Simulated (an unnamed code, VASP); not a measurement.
# The cost of calculations on Ru2Al4

The system is a slab of composition Ru2Al4. A run at the r²SCAN level (6 atoms, 6×6×1 k mesh) finished in 9.7 min in VASP, with 1 MPI rank on an Intel Xeon.

Cell: 6 atoms, edges of 4.764, 4.764 and 16.857 Å, angles of 90°, 90° and 141.8°. Single point with forces and stress, run with VASP 6.6.1. Settings: plane waves to 440 eV with PAW (Al, Ru_pv); a 6×6×1 k mesh; no spin polarisation. r²SCAN took 9.7 min with 1 MPI rank on an Intel Xeon. Result: no gap, largest force 2.057 eV/Å.

The forces show that the atoms are well away from equilibrium. The time of r²SCAN includes a first step with PBE, which took 3.0 min.

Another structure of this composition, at the start: 6 atoms, edges of 3.073, 3.073 and 22.126 Å, angles of 90°. Relaxation of the atoms, computed with the unnamed code. Further output: fields on a grid. Settings: plane waves to 420 eV with PAW; an 11×11×1 k mesh; no spin polarisation; PBEsol. Result: no gap.

Each step of the r²SCAN run was launched with `mpirun -np 1 vasp_std > vasp.out`.

Times are wall-clock times, each measured once on a shared host, where other jobs can slow it. Results belong to these settings; their convergence is not shown here.
